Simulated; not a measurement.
# C3H3O at 6 levels of theory: results, times and hardware

C3H3O has 7 atoms, and is taken here with a charge of −1 and with spin multiplicity 1. A run at the CCSD(T)/def2-TZVPPD level (202 basis functions) needed 82 s, on 2 threads of an Arm Neoverse V1. Every run below took under five minutes.

Neighbour distances: C–O 1.20 to 1.33 Å, C–C 1.51 Å, C–H 1.09 to 1.11 Å. Single points, run with an electronic-structure code. Settings: def2-TZVPPD (202 functions). Each one ran with 2 threads of an Arm Neoverse V1.
- PBE-D4: 2.6 s; energy −190.99799 hartree
- r²SCAN-D4: 4.5 s; energy −191.10621 hartree
- B3LYP-D4: 3.1 s; energy −191.22534 hartree
- PBE0-D4: 2.9 s; energy −190.98294 hartree, HOMO–LUMO gap 2.95 eV
- ωB97M-V: 9.5 s; energy −191.12779 hartree
- CCSD(T) (4 frozen orbitals): 82 s; energy −190.82356 hartree, correlation energy −0.80996 hartree

At the same numerical settings on the same kind of machine, r²SCAN-D4 took about 1.8 times as long as PBE-D4, ωB97M-V about 3.7 times and CCSD(T) about 32 times. The highest filled level lies above zero in at least one run, where the extra charge is then held only by the finite basis.

The CCSD(T) run was launched with `dft run in.yaml --threads 2 --pin off --events-out ev --progress --plain --max-ram 4352MiB`.

Times are wall-clock times, each measured once on a host shared with other jobs, which makes it rough. The times of the program are those of a development build of December 2026. Unless noted, its times include a search for a lower state from other starts. Results belong to these settings; their convergence is not shown here.
